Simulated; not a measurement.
C2H5FGa2 at 11 levels of theory: results, times and hardware

C2H5FGa2 (SMILES C=[C]([GaH2])[GaH][F]) has 10 atoms, and is taken here as neutral and with spin multiplicity 1. A run at the CCSD(T)/def2-TZVPP level (259 basis functions) finished in 6.0 s, on one NVIDIA H100 GPU and 2 threads of an AMD EPYC 7R13 (Zen 3).

Neighbour distances include: Ga–F 1.77 Å, Ga–C 1.94 to 1.96 Å, C–C 1.34 Å, Ga–H 1.56 to 1.57 Å. Single points, computed with an electronic-structure code.

Method     Basis                       Energy (hartree)  Correlation energy (hartree)  HOMO–LUMO gap (eV)  Dipole (D)  Wall time  Hardware                                            Notes
LDA        def2-TZVPP (259 functions)  −4021.39692       –                             3.16                –           2.3 s      2 threads, AMD EPYC 7R13 (Zen 3)
BLYP-D4    def2-TZVPP (259 functions)  −4028.95198       –                             3.27                –           3.5 s      2 threads, AMD EPYC 7R13 (Zen 3)
B97M-V     def2-TZVPP (259 functions)  −4028.07271       –                             3.66                –           16 s       2 threads, AMD EPYC 7R13 (Zen 3)
r²SCAN-D4  def2-TZVPP (259 functions)  −4028.73065       –                             3.69                1.84        8.0 s      2 threads, AMD EPYC 7R13 (Zen 3)                    also forces
HSE06-D4   def2-TZVPP (259 functions)  −4028.13326       –                             4.53                –           7.0 s      2 threads, AMD EPYC 7R13 (Zen 3)
LC-ωPBE    def2-TZVPP (259 functions)  −4028.22837       –                             10.01               –           5.5 s      2 threads, AMD EPYC 7R13 (Zen 3)
PBE0-D4    def2-TZVPP (259 functions)  −4028.14370       –                             5.29                –           6.5 s      2 threads, AMD EPYC 7R13 (Zen 3)
PBE-QIDH   def2-TZVPP (259 functions)  −4027.44029       –                             –                   –           13 s       2 threads, AMD EPYC 7R13 (Zen 3)                    21 frozen orbitals
MP2        def2-QZVPP (499 functions)  −4026.31394       −1.56745                      –                   –           9.5 s      1 × NVIDIA H100 + 2 threads, AMD EPYC 7R13 (Zen 3)  21 frozen orbitals
RPA@PBE    def2-TZVPP (259 functions)  −4026.18128       −1.61921                      –                   –           10 s       2 threads, AMD EPYC 7R13 (Zen 3)                    21 frozen orbitals
CCSD(T)    def2-TZVPP (259 functions)  −4025.74389       −1.08648                      –                   –           6.0 s      1 × NVIDIA H100 + 2 threads, AMD EPYC 7R13 (Zen 3)  21 frozen orbitals

On like hardware and at like settings, PBE0-D4/def2-TZVPP took about 2.9 times as long as LDA/def2-TZVPP, PBE-QIDH/def2-TZVPP about 5.5 times and RPA@PBE/def2-TZVPP about 4.4 times. No ratio to LDA/def2-TZVPP is drawn for r²SCAN-D4/def2-TZVPP, MP2/def2-QZVPP or CCSD(T)/def2-TZVPP, since the runs differ in hardware or settings.

The CCSD(T)/def2-TZVPP run was launched with:
    dft run in.yaml --threads 2 --pin off --events-out ev --progress --plain --max-ram 32768MiB --backend cuda --devices 0, --max-vram 18GiB

Times are wall-clock times, each measured once on a host shared with other jobs, which makes it rough. Other jobs may have used the GPU too. The program was a development build of December 2026, and later builds may differ in speed. Unless noted, its times include a search for a lower state from other starts. The results hold for the settings shown, and need not be converged.
